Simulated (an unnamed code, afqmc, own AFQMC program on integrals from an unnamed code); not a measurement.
# TiH2O2ICl: results and run times by method

TiH2O2ICl has 7 atoms, and is taken here with a charge of +1 and with spin multiplicity 2. A run at the CCSD(T)/def2-TZVPP level (246 basis functions) needed 53 s in the unnamed code, on one NVIDIA H100 GPU and 1 thread of an AMD EPYC 7R13 (Zen 3).

Neighbour distances: Ti–I 2.59 Å, Ti–Cl 2.19 Å, Ti–O 1.74 to 1.75 Å, O–H 0.96 Å. The geometry need not be a minimum. Single points, computed with the unnamed code. Settings: unrestricted; core potential. Each one ran with one NVIDIA H100 GPU and 1 thread of an AMD EPYC 7R13 (Zen 3).

| Method | Basis | Energy (hartree) | Correlation energy (hartree) | Wall time | Notes |
| --- | --- | --- | --- | --- | --- |
| PBE | def2-TZVP (206 functions) | −1758.45085 | – | 20 s |  |
| r²SCAN | def2-TZVP (206 functions) | −1759.00585 | – | 29 s |  |
| B3LYP | def2-TZVP (206 functions) | −1759.13009 | – | 25 s |  |
| PBE0 | def2-TZVP (206 functions) | −1758.49888 | – | 23 s |  |
| ωB97M-V | def2-TZVP (206 functions) | −1758.85120 | – | 44 s |  |
| B2PLYP | def2-TZVP (206 functions) | −1758.25423 | – | 33 s | 25 frozen orbitals |
| MP2 | def2-QZVPP (419 functions) | −1756.51440 | −1.03393 | 42 s | 25 frozen orbitals |
| CCSD(T) | def2-TZVPP (246 functions) | −1756.46479 | −1.02068 | 53 s | 25 frozen orbitals |

No ratio to PBE/def2-TZVP is drawn for the higher levels, because of different settings or searches for a lower state.

The geometry is the same as above. Single point, run with afqmc (an in-house AFQMC program). Settings: def2-SVP (113 functions); unrestricted; 31 correlated electrons; integrals made beforehand. AFQMC/CISD (phaseless, with the CISD trial state; statistical error 1.00 millihartree) on one NVIDIA H100 GPU and 2 threads of an AMD EPYC 7R13 (Zen 3). Result: energy −1755.75204 hartree.

The CCSD(T)/def2-TZVPP run was launched with `dft run in.yaml --threads 1 --pin off --events-out ev --progress --plain --max-ram 24576MiB --backend cuda --devices 0, --max-vram 18GiB`.

Times are wall-clock times, each measured once on a shared host, where other jobs can slow it. Other jobs may have used the GPU too. The times of the unnamed code are those of a development build of December 2026. Unless noted, its times include a search for a lower state from other starts. The results hold for the settings shown, and need not be converged.
